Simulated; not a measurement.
MgAl31O47: results and run times by method

The system is a supercell of composition MgAl31O47 with a charge of +1 per cell. A run at the HSE06 level (79 atoms, 1×1×1 k mesh) took 5.9 s, on one NVIDIA H100 GPU and 4 threads of an AMD EPYC 7R13 (Zen 3), building on an earlier run.

Cell: 79 atoms, edges of 10.361 Å, angles of 55.3°, 8.87 Å³ per atom. Single points with forces, computed with an electronic-structure code. Settings: no spin polarisation. Each one ran with one NVIDIA H100 GPU and 4 threads of an AMD EPYC 7R13 (Zen 3).

Method  Basis                         k mesh         Gap (eV)  Largest force (eV/Å)  Wall time  Notes
PBE     PAW (an earlier set), 420 eV  2×2×2 shifted  3.83      0.050                 4.3 s      started from an earlier run; also populations and analysis of states
r²SCAN  PAW (an earlier set), 500 eV  1×1×1          4.21      0.213                 2.1 s
HSE06   PAW (an earlier set), 420 eV  1×1×1          5.29      0.355                 5.9 s      started from an earlier run; also populations and analysis of states

No ratio to PBE is drawn for r²SCAN or HSE06, since the runs differ in settings.

Times are wall-clock times, each measured once on a host shared with other jobs, which makes it rough. Other jobs may have used the GPU too. The program was a development build of December 2026, and later builds may differ in speed. Gaps lie between the cell's highest filled and lowest empty level on the k mesh. The 1×1×1 mesh is coarse, and a denser one would cost more. Results belong to these settings; their convergence is not shown here.
